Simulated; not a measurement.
# How long does CCSD(T) take for C2H3O?

C2H3O has 6 atoms, and is taken here as neutral and with spin multiplicity 2. A run at the CCSD(T)/def2-TZVPP level (135 basis functions) took 34 s, on 2 threads of an Arm Neoverse V2. Every run below took under a minute.

Neighbour distances: C–O 1.25 to 1.48 Å, C–H 1.09 Å. Single points, run with an electronic-structure code. Settings: def2-TZVPP (135 functions); unrestricted. Each run used 2 threads of an Arm Neoverse V2.

| Method | Energy (hartree) | Correlation energy (hartree) | Wall time | Notes |
| --- | --- | --- | --- | --- |
| PBE-D4 | −152.97056 | – | 1.9 s |  |
| r²SCAN-D4 | −153.06794 | – | 3.6 s |  |
| B3LYP-D4 | −153.16354 | – | 2.0 s |  |
| PBE0-D4 | −152.97575 | – | 2.0 s |  |
| ωB97M-V | −153.09412 | – | 9.0 s |  |
| CCSD(T) | −152.85181 | −0.56527 | 34 s | 3 frozen orbitals |

No ratio to PBE-D4 is drawn for the higher levels, because of different settings or searches for a lower state.

The CCSD(T) run was launched with `dft run in.yaml --threads 2 --pin off --events-out ev --progress --plain --max-ram 4352MiB`.

Times are wall-clock times, each measured once on a shared host, where other jobs can slow it. The program was a development build of December 2026, and later builds may differ in speed. Unless noted, its times include a search for a lower state from other starts. The results hold for the settings shown, and need not be converged.
